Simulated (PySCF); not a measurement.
# DyH2OCl3: results and run times by method

DyH2OCl3 has 7 atoms, and is taken here with a charge of +1 and with spin multiplicity 1. A run at the ωB97X level (108 basis functions) took 25 s in PySCF, on 2 threads of an Intel Xeon at 2.5 GHz (Skylake/Cascade Lake), building on an earlier run.

Neighbour distances: Dy–Cl 2.34 Å, Dy–O 2.26 Å, O–H 0.97 Å. Single points with forces, computed with PySCF 2.14.0. Settings: Dy lcecp-2-SVP with ECP54, Cl def2-SVP, O def2-SVP, H def2-SVP (108 functions); density fitting; 8 f electrons in the core, outside the multiplicity; started from an earlier run. Each one ran with 2 threads of an Intel Xeon at 2.5 GHz (Skylake/Cascade Lake).

| Method | Energy (hartree) | HOMO–LUMO gap (eV) | Wall time |
| --- | --- | --- | --- |
| BP86 | −1500.77261 | 4.39 | 24 s |
| ωB97X | −1500.53281 | 10.78 | 25 s |

No cost ratio is given, because of a start from an earlier run.

The ωB97X run was launched with `OMP_NUM_THREADS=2 python run.py`.

Each time is the wall time of a single run on a host shared with other jobs, which makes it rough. Results belong to these settings; their convergence is not shown here.
